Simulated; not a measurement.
# Timings for CHCl2Si: PBE, CCSD(T) and more

CHCl2Si (SMILES [SiH+]=C(Cl)Cl) has 5 atoms, and is taken here with a charge of +1 and with spin multiplicity 1. A run at the CCSD(T)/def2-TZVPP level (171 basis functions) took 32 s, on 2 threads of an Arm Neoverse V2. Every run below took under a minute.

Neighbour distances: C–Cl 1.65 Å, Si–C 1.89 Å, Si–H 1.52 Å. Single points, computed with an electronic-structure code. Settings: def2-TZVPP (171 functions). Hardware for each run: 2 threads of an Arm Neoverse V2.
- PBE-D4: 2.1 s; energy −1247.70168 hartree
- r²SCAN-D4: 4.7 s; energy −1248.14644 hartree
- B3LYP-D4: 2.5 s; energy −1248.31333 hartree
- PBE0-D4: 2.8 s; energy −1247.78825 hartree, HOMO–LUMO gap 4.09 eV
- ωB97M-V: 9.0 s; energy −1248.17922 hartree
- CCSD(T) (16 frozen orbitals): 32 s; energy −1246.74233 hartree, correlation energy −0.69807 hartree

At the same numerical settings on the same kind of machine, r²SCAN-D4 took about 2.3 times as long as PBE-D4, ωB97M-V about 4.4 times and CCSD(T) about 15 times.

The CCSD(T) run was launched with `dft run in.yaml --threads 2 --pin off --events-out ev --progress --plain --max-ram 4352MiB`.

Times are wall-clock times, each measured once on a host shared with other jobs, which makes it rough. The times of the program are those of a development build of December 2026. Unless noted, its times include a search for a lower state from other starts. The results hold for the settings shown, and need not be converged.
